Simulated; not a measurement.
# How long does LC-ωPBE take for N2O4Br?

N2O4Br (SMILES O=NBr.O=[N+]([O-])[O-]) has 7 atoms, and is taken here with a charge of −1 and with spin multiplicity 1. A run at the LC-ωPBE/def2-SVPD level (173 basis functions) needed 21 s, on 1 thread of an Intel Xeon at 2.5 GHz (Skylake/Cascade Lake). Every run below took under a minute.

Neighbour distances: N–Br 1.98 Å, N–O 1.16 to 1.24 Å. No bond of normal length joins NO3 and NOBr, which come within 2.79 Å. Single points, computed with an electronic-structure code. Settings: def2-SVPD (173 functions). Each run used 1 thread of an Intel Xeon at 2.5 GHz (Skylake/Cascade Lake).

| Method | Energy (hartree) | Wall time |
| --- | --- | --- |
| PBE | −2983.07818 | 29 s |
| HF | −2979.92971 | 13 s |
| LC-ωPBE | −2983.21966 | 21 s |
| revPBE0-D3(BJ) | −2983.45809 | 20 s |
| ωB97X-V | −2983.45183 | 48 s |

With matching settings and hardware, ωB97X-V took about 3.8 times as long as HF.

The LC-ωPBE run was launched with `dft run run.yaml --threads 1 --pin off --max-ram 2610MiB --events-out events.jsonl --progress --plain --runs-dir runs`.

Times are wall-clock times, each measured once on a host shared with other jobs, which makes it rough. The program was a development build of December 2026, and later builds may differ in speed. Unless noted, its times include a search for a lower state from other starts. The results hold for the settings shown, and need not be converged.
